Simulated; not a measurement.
# How long does r²SCAN take for C5H12N2?

C5H12N2 (SMILES CNC1CCC1N) has 19 atoms, and is taken here as neutral and with spin multiplicity 1. A run at the r²SCAN-D4/def2-SVP level (158 basis functions) finished in 2.1 s, on 4 threads of an Arm Neoverse V1. Every run below took under ten seconds.

Neighbour distances: C–N 1.44 to 1.45 Å, C–C 1.54 to 1.56 Å, N–H 1.01 to 1.02 Å, C–H 1.09 to 1.10 Å. Single points, run with an electronic-structure code. Each run used 4 threads of an Arm Neoverse V1.

| Method | Basis | Energy (hartree) | Wall time | Notes |
| --- | --- | --- | --- | --- |
| r²SCAN-D4 | def2-SVP (158 functions) | −306.80324 | 2.1 s | no search from other starts |
| HF | STO-3G (47 functions) | −301.47474 | 0.22 s |  |

No cost ratio is given, since the runs differ in settings.

The r²SCAN-D4/def2-SVP run was launched with `dft run input.yaml --threads 4 --pin off --max-ram 7830MiB --events-out events.jsonl --progress --plain --runs-dir runs`.

Each time is the wall time of a single run on a shared host, where other jobs can slow it. The program was a development build of December 2026, and later builds may differ in speed. Unless noted, its times include a search for a lower state from other starts. The results hold for the settings shown, and need not be converged.
